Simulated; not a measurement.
# The cost of calculations on Ga48CN47

The system is a supercell of composition Ga48CN47 with a charge of −1 per cell. A run at the HSE06 level (96 atoms, 1×1×1 shifted k mesh) finished in 31 s, on one NVIDIA H100 GPU and 4 threads of an AMD EPYC 7R13 (Zen 3), building on an earlier run.

Cell: 96 atoms, edges of 11.150, 11.150 and 10.487 Å, angles of 90°, 90° and 120°, 11.76 Å³ per atom. Single points with forces, run with an electronic-structure code. Settings: no spin polarisation. Each one ran with one NVIDIA H100 GPU and 4 threads of an AMD EPYC 7R13 (Zen 3).
- PBE (plane waves to 420 eV with PAW (an earlier set); 2×2×2 shifted mesh; started from an earlier run; also populations and analysis of states): 11 s; gap 2.39 eV, largest force 0.022 eV/Å
- r²SCAN (plane waves to 500 eV with PAW (an earlier set); 1×1×1 shifted mesh): 5.2 s; gap 3.31 eV, largest force 0.031 eV/Å
- HSE06 (plane waves to 420 eV with PAW (an earlier set); 1×1×1 shifted mesh; started from an earlier run; also populations and analysis of states): 31 s; gap 4.10 eV, largest force 0.057 eV/Å

No ratio to PBE is drawn for r²SCAN or HSE06, since the runs differ in settings.

Another structure of this composition, at the start: 96 atoms, edges of 9.548, 11.025 and 10.371 Å, angles of 90°, 11.37 Å³ per atom. Relaxation of the atoms, run with an electronic-structure code. Further output: populations and analysis of states. Settings: plane waves to 420 eV with PAW; a 1×1×1 shifted k mesh; no spin polarisation; symmetry off. HSE06 took 87 s on one NVIDIA H100 GPU and 4 threads of an AMD EPYC 7R13 (Zen 3). Result: gap 4.01 eV.

The HSE06 (relaxation) run was launched with `dft run in.yaml --threads 4 --pin off --max-ram 42750MiB --runs-dir r --events-out ev --progress --plain --backend cuda --devices 0, --max-vram 37GiB`.

Times are wall-clock times, each measured once on a shared host, where other jobs can slow it. Other jobs may have used the GPU too. The program was a development build of December 2026, and later builds may differ in speed. Gaps lie between the cell's highest filled and lowest empty level on the k mesh. The results hold for the settings shown, and need not be converged.
